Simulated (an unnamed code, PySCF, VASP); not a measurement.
# The cost of calculations on H2S

The system is H2S in a periodic box.

Cell: 3 atoms, edges of 12.326, 12.826 and 13.326 Å, angles of 90°. Single points, computed with the unnamed code. Settings: a 1×1×1 k mesh; no spin polarisation. Each one ran with one NVIDIA H100 GPU and 2 threads of an AMD EPYC 7R13 (Zen 3).

| Method | Basis | Gap (eV) | Largest force (eV/Å) | Wall time | Notes |
| --- | --- | --- | --- | --- | --- |
| PBE | PAW, 420 eV | 5.34 | 0.036 | 1.7 s | also forces |
| revPBE-D3(BJ) | PAW, 420 eV | 5.28 | 0.047 | 3.2 s | also forces |
| r²SCAN | PAW, 500 eV | 6.17 | 0.374 | 4.8 s | also forces |
| HSE06-D3(BJ) | PAW, 420 eV | 6.45 | – | 3.7 s |  |

No ratio to PBE is drawn for r²SCAN or HSE06-D3(BJ), since the runs differ in settings. The gap is 1.11 eV wider with HSE06-D3(BJ) than with PBE.

Another structure of this composition: 3 atoms, edges of 11.000, 11.000 and 10.000 Å, angles of 90°. Single points, computed with PySCF 2.14.0. Settings: Gaussian basis pob-tzvp-rev2 (all-electron); a 1×1×1 k mesh; no spin polarisation; integrals read from an earlier run. Each run used 2 threads of an Intel Xeon at 2.7 GHz.

| Method | Gap (eV) | Correlation energy (eV/atom) | Notes |
| --- | --- | --- | --- |
| RPA@PBE | – | −1.500 | 5 frozen bands |
| G₀W₀@PBE0 | 13.59 | – | 5 frozen bands |

The 13.59 eV of G₀W₀@PBE0 is a quasiparticle gap; its starting point has 8.73 eV.

Cell: 3 atoms, edges of 12.326, 12.826 and 13.326 Å, angles of 90°. Single points with forces and stress, computed with VASP 6.6.1. Settings: a 1×1×1 k mesh; no spin polarisation. Each run used 1 MPI rank on an AMD EPYC 7R43 (Zen 3).

| Method | Basis | Gap (eV) | Largest force (eV/Å) | Notes |
| --- | --- | --- | --- | --- |
| PBE | PAW (H, S), 400 eV | 5.37 | 0.047 |  |
| r²SCAN | PAW (H, S), 440 eV | 6.21 | 0.422 | also fields on a grid |
| HSE06-D3(BJ) | PAW (H, S), 400 eV | 6.43 | 0.495 | also fields on a grid |

The gap is 1.06 eV wider with HSE06-D3(BJ) than with PBE.

The G₀W₀@PBE0 run was launched with `OMP_NUM_THREADS=2 python -u run.py > log`.

Each time is the wall time of a single run on a shared host, where other jobs can slow it. Other jobs may have used the GPU too. The times of the unnamed code are those of a development build of December 2026. Gaps lie between the cell's highest filled and lowest empty level on the k mesh. The results hold for the settings shown, and need not be converged.
